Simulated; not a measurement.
# How long does PBE0 take for C34H34Si2?

C34H34Si2 (SMILES C[Si](C)(C)C#Cc1ccc(-c2ccc(-c3ccc(-c4ccc(C#C[Si](C)(C)C)cc4)cc3)cc2)cc1) has 70 atoms, and is taken here as neutral and with spin multiplicity 3, which need not be its ground state. A run at the PBE0-D4/def2-SVP level (682 basis functions) needed 24 s, on one NVIDIA H100 GPU and 2 threads of an AMD EPYC 7R13 (Zen 3). Every run below took under a minute.

Neighbour distances: Si–C 1.85 to 1.89 Å, C–C 1.24 to 1.48 Å, C–H 1.10 to 1.11 Å. Single points, run with an electronic-structure code. Settings: def2-SVP (682 functions); unrestricted; no search from other starts; density fitting. Each one ran with one NVIDIA H100 GPU and 2 threads of an AMD EPYC 7R13 (Zen 3).

| Method | Energy (hartree) | Wall time | Notes |
| --- | --- | --- | --- |
| PBE-D4 | −1891.95034 | 13 s | started from an earlier run |
| PBE0-D4 | −1892.13316 | 24 s |  |

No cost ratio is given, since the runs differ in settings.

The PBE0-D4 run was launched with `dft run in.yaml --threads 2 --pin off --events-out ev --progress --plain --max-ram 32768MiB --backend cuda --devices 0, --max-vram 18GiB`.

Times are wall-clock times, each measured once on a host shared with other jobs, which makes it rough. Other jobs may have used the GPU too. The program was a development build of December 2026, and later builds may differ in speed. The results hold for the settings shown, and need not be converged.
